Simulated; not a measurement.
C2H10O2Si2W at 9 levels of theory: results, times and hardware

C2H10O2Si2W has 17 atoms, and is taken here as neutral and with spin multiplicity 1. A run at the CCSD(T)/def2-SVP level (174 basis functions) finished in 1.7 min, on 4 threads of an Arm Neoverse V2, building on an earlier run. Every run below took under five minutes.

Neighbour distances include: W–O 1.72 Å, W–C 2.10 Å, Si–C 1.89 Å, Si–H 1.49 to 1.50 Å. Single points, computed with an electronic-structure code. Settings: no search from other starts; core potential; started from an earlier run. Hardware for each run: 4 threads of an Arm Neoverse V2.

Method     Basis                      Energy (hartree)  Correlation energy (hartree)  HOMO–LUMO gap (eV)  Dipole (D)  Wall time  Notes
PBE-D4     def2-TZVP (298 functions)  −878.48867        –                             4.06                –           4.4 s
r²SCAN-D4  def2-TZVP (298 functions)  −878.86841        –                             4.47                –           9.5 s
B3LYP-D4   def2-TZVP (298 functions)  −879.09292        –                             5.70                –           7.0 s
PBE0-D4    def2-TZVP (298 functions)  −878.48188        –                             6.14                –           8.0 s
ωB97M-V    def2-TZVP (298 functions)  −878.74387        –                             10.39               4.26        27 s       also forces
B2PLYP     def2-TZVP (298 functions)  −878.43933        –                             –                   –           13 s       14 frozen orbitals
MP2        def2-TZVP (298 functions)  −877.24094        −1.52158                      –                   –           8.0 s      14 frozen orbitals
RPA@PBE    def2-TZVP (298 functions)  −877.94497        −2.34375                      –                   –           14 s       14 frozen orbitals
CCSD(T)    def2-SVP (174 functions)   −876.54985        −1.34076                      –                   –           1.7 min    14 frozen orbitals

No ratio to PBE-D4/def2-TZVP is drawn for the higher levels, because of different settings or a start from an earlier run.

The CCSD(T)/def2-SVP run was launched with:
    dft run in.yaml --threads 4 --pin off --events-out ev --progress --plain --max-ram 4787MiB

Each time is the wall time of a single run on a host shared with other jobs, which makes it rough. The times of the program are those of a development build of December 2026. Results belong to these settings; their convergence is not shown here.
